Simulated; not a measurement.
# What r²SCAN and CCSD(T) cost for C6H13B

C6H13B (SMILES BC1CCCC1C) has 20 atoms, and is taken here as neutral and with spin multiplicity 1. A run at the CCSD(T)/def2-SVP level (163 basis functions) needed 2.1 min, on 2 threads of an Intel Xeon at 2.5 GHz (Skylake/Cascade Lake). Every run below took under five minutes.

Neighbour distances: C–C 1.53 to 1.56 Å, B–C 1.55 Å, C–H 1.11 to 1.14 Å, B–H 1.22 Å. Single points, run with an electronic-structure code. Hardware for each run: 2 threads of an Intel Xeon at 2.5 GHz (Skylake/Cascade Lake).
- MP2 (def2-TZVPP, 399 functions; 7 frozen orbitals): 51 s; energy −260.66585 hartree, correlation energy −1.13997 hartree
- CCSD(T) (def2-SVP, 163 functions; 7 frozen orbitals): 2.1 min; energy −260.30938 hartree, correlation energy −1.05838 hartree

No ratio is drawn from the two times, since the runs differ in settings.

Another geometry was used too. Neighbour distances: C–C 1.53 to 1.54 Å, B–C 1.57 Å, C–H 1.09 to 1.10 Å, B–H 1.17 Å. Single point, computed with an electronic-structure code. Settings: def2-SVP (163 functions); no search from other starts. r²SCAN-D4 took 7.8 s on 2 threads of an Intel Xeon at 2.5 GHz (Skylake/Cascade Lake). Result: energy −260.92793 hartree, HOMO–LUMO gap 5.47 eV.

The CCSD(T)/def2-SVP run was launched with `dft run input.yaml --threads 2 --pin off --max-ram 5220MiB --events-out events.jsonl --progress --plain --runs-dir runs`.

Each time is the wall time of a single run on a shared host, where other jobs can slow it. The program was a development build of December 2026, and later builds may differ in speed. Unless noted, its times include a search for a lower state from other starts. Results belong to these settings; their convergence is not shown here.
